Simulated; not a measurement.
# What PBE and r²SCAN cost for BSi7

The system is a crystal of composition BSi7. A run at the r²SCAN level (8 atoms, 6×6×6 k mesh) finished in 6.4 s, on 1 thread of an AMD EPYC 9R45 (Zen 5). Every run below took under ten seconds.

Cell: 8 atoms, space group P-43m, edges of 5.264 Å, angles of 90°, 18.23 Å³ per atom. Single points with forces and stress, computed with an electronic-structure code. Settings: no spin polarisation. Each one ran with 1 thread of an AMD EPYC 9R45 (Zen 5).

| Method | Basis | k mesh | Gap (eV) | Pressure (GPa) | Largest force (eV/Å) | Wall time |
| --- | --- | --- | --- | --- | --- | --- |
| PBE | PAW, 420 eV | 4×4×4 | none | 0.1 | 0.055 | 1.3 s |
| r²SCAN | PAW, 500 eV | 6×6×6 | none | −1.2 | 0.105 | 6.4 s |

No ratio is drawn from the two times, since the runs differ in settings.

The r²SCAN run was launched with `dft run input.yaml --threads 1 --pin off --max-ram 2560MiB --backend cpu --events-out ev --progress --plain --runs-dir out`.

Times are wall-clock times, each measured once on a host shared with other jobs, which makes it rough. The program was a development build of December 2026, and later builds may differ in speed. The results hold for the settings shown, and need not be converged.
